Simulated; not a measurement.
How long does r²SCAN take for ZrP2O7?

The system is a periodic cell of composition ZrP2O7. A run at the r²SCAN level (40 atoms, 3×3×3 k mesh) finished in 1.8 min, on 1 thread of an Arm Neoverse V1. Every run below took under five minutes.

Cell: 40 atoms, space group Pa-3, edges of 8.245 Å, angles of 90°, 14.01 Å³ per atom. Single points with forces, stress, populations and field gradients, run with an electronic-structure code. Settings: a 3×3×3 k mesh; no spin polarisation. Hardware for each run: 1 thread of an Arm Neoverse V1.

Method  Basis        Gap (eV)  Pressure (GPa)  Largest force (eV/Å)  Wall time
PBE     PAW, 420 eV  5.18      12.5            0.019                 54 s
r²SCAN  PAW, 500 eV  5.80      8.1             0.578                 1.8 min

No ratio is drawn from the two times, since the runs differ in settings.

The r²SCAN run was launched with:
    dft run input.yaml --threads 1 --pin off --max-ram 3072MiB --backend cpu --events-out ev --progress --plain --runs-dir out

Times are wall-clock times, each measured once on a shared host, where other jobs can slow it. The program was a development build of December 2026, and later builds may differ in speed. Gaps are read on the k mesh, which can miss the band edges. The results hold for the settings shown, and need not be converged.
